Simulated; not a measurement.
# What r²SCAN and CCSD(T) cost for GaSi2NH6

GaSi2NH6 has 10 atoms, and is taken here as neutral and with spin multiplicity 1. A run at the CCSD(T)/def2-SVP level (112 basis functions) took 18 s, on 2 threads of an Arm Neoverse N1.

Neighbour distances include: Ga–N 1.93 Å, Si–Si 2.37 Å, Si–N 1.76 Å, Si–H 1.50 to 1.51 Å. Single points, computed with an electronic-structure code. Each run used 2 threads of an Arm Neoverse N1.
- PBE0 (def2-TZVPD, 231 functions; also forces): 20 s; energy −2561.70517 hartree, HOMO–LUMO gap 5.28 eV, dipole 1.40 D
- MP2 (def2-TZVPP, 247 functions; 20 frozen orbitals): 13 s; energy −2559.80547 hartree, correlation energy −0.66838 hartree
- CCSD(T) (def2-SVP, 112 functions; 20 frozen orbitals): 18 s; energy −2559.24437 hartree, correlation energy −0.63064 hartree

No ratio to PBE0/def2-TZVPD is drawn for MP2/def2-TZVPP or CCSD(T)/def2-SVP, since the runs differ in settings.

Another geometry was used too. Neighbour distances include: Ga–N 1.95 Å, Si–Si 2.30 Å, Si–N 1.72 Å, Si–H 1.47 to 1.48 Å. Single point, computed with an electronic-structure code. Settings: def2-SVP (112 functions); no search from other starts. r²SCAN-D4 took 4.2 s on 2 threads of an Arm Neoverse N1. Result: energy −2561.65634 hartree.

The CCSD(T)/def2-SVP run was launched with `dft run input.yaml --threads 2 --pin off --max-ram 4350MiB --events-out events.jsonl --progress --plain --runs-dir runs`.

Each time is the wall time of a single run on a host shared with other jobs, which makes it rough. The times of the program are those of a development build of December 2026. Unless noted, its times include a search for a lower state from other starts. The results hold for the settings shown, and need not be converged.
